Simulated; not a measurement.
# Timings for CH3Al2Cl: wPBEh and CAM-B3LYP

CH3Al2Cl has 7 atoms, and is taken here with a charge of −1 and with spin multiplicity 2. A run at the CAM-B3LYP-D3(BJ)-ATM/def2-SVP level (83 basis functions) finished in 10 s, on 2 threads of an Arm Neoverse V2. Every run below took under a minute.

Neighbour distances include: Al–Cl 2.10 Å, Al–Al 2.43 Å, Al–C 1.95 to 1.96 Å, Al–H 1.59 Å. Single points, computed with an electronic-structure code. Settings: unrestricted. Each run used 2 threads of an Arm Neoverse V2.

| Method | Basis | Energy (hartree) | Wall time | Notes |
| --- | --- | --- | --- | --- |
| wPBEh | pcseg-2 (174 functions) | −984.68952 | 42 s |  |
| CAM-B3LYP-D3(BJ)-ATM | def2-SVP (83 functions) | −984.65764 | 10 s | also forces |

No cost ratio is given, since the runs differ in settings.

The CAM-B3LYP-D3(BJ)-ATM/def2-SVP run was launched with `dft run in.yaml --threads 2 --pin off --events-out ev --progress --plain --max-ram 4352MiB`.

Times are wall-clock times, each measured once on a shared host, where other jobs can slow it. The program was a development build of December 2026, and later builds may differ in speed. Unless noted, its times include a search for a lower state from other starts. Results belong to these settings; their convergence is not shown here.
